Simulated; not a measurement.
# CH8Al2Ge at 11 levels of theory: results, times and hardware

CH8Al2Ge (SMILES [AlH2][CH]([AlH2])[GeH3]) has 12 atoms, and is taken here as neutral and with spin multiplicity 1. A run at the CCSD(T)/def2-TZVPP level (275 basis functions) took 69 s, on 4 threads of an AMD EPYC 9R45 (Zen 5). Every run below took under five minutes.

Neighbour distances include: Ge–C 1.97 Å, Al–C 1.93 Å, Ge–H 1.54 Å, Al–H 1.59 Å. Single points, run with an electronic-structure code. Each one ran with 4 threads of an AMD EPYC 9R45 (Zen 5).

| Method | Basis | Energy (hartree) | Correlation energy (hartree) | HOMO–LUMO gap (eV) | Dipole (D) | Wall time | Notes |
| --- | --- | --- | --- | --- | --- | --- | --- |
| LDA | def2-TZVPP (275 functions) | −2599.07262 | – | 3.77 | – | 0.90 s |  |
| BLYP-D4 | def2-TZVPP (275 functions) | −2604.82121 | – | 3.93 | – | 1.4 s |  |
| B97M-V | def2-TZVPP (275 functions) | −2604.29442 | – | 4.40 | – | 4.2 s |  |
| r²SCAN-D4 | def2-TZVPP (275 functions) | −2604.68953 | – | 4.48 | 0.78 | 2.9 s | also forces |
| HSE06-D4 | def2-TZVPP (275 functions) | −2604.22280 | – | 5.09 | – | 2.4 s |  |
| PBE0-D4 | def2-TZVPP (275 functions) | −2604.23842 | – | 5.85 | – | 2.0 s |  |
| r²SCANh-D4 | def2-TZVPP (275 functions) | −2604.67740 | – | 5.15 | – | 3.2 s |  |
| B2PLYP | def2-TZVPP (275 functions) | −2604.13072 | – | – | – | 3.3 s | 20 frozen orbitals |
| MP2 | def2-QZVPP (526 functions) | −2602.68784 | −0.89396 | – | – | 14 s | 20 frozen orbitals |
| RPA@PBE | def2-TZVPP (275 functions) | −2602.75646 | −1.08903 | – | – | 2.8 s | 20 frozen orbitals |
| CCSD(T) | def2-TZVPP (275 functions) | −2602.41771 | −0.68228 | – | – | 69 s | 20 frozen orbitals |

On like hardware and at like settings, B2PLYP/def2-TZVPP took about 2.3 times as long as BLYP-D4/def2-TZVPP, RPA@PBE/def2-TZVPP about 2.0 times and CCSD(T)/def2-TZVPP about 49 times. No ratio to BLYP-D4/def2-TZVPP is drawn for r²SCAN-D4/def2-TZVPP or MP2/def2-QZVPP, since the runs differ in settings.

The CCSD(T)/def2-TZVPP run was launched with `dft run in.yaml --threads 4 --pin off --events-out ev --progress --plain --max-ram 10444MiB`.

Times are wall-clock times, each measured once on a shared host, where other jobs can slow it. The program was a development build of December 2026, and later builds may differ in speed. Unless noted, its times include a search for a lower state from other starts. The results hold for the settings shown, and need not be converged.
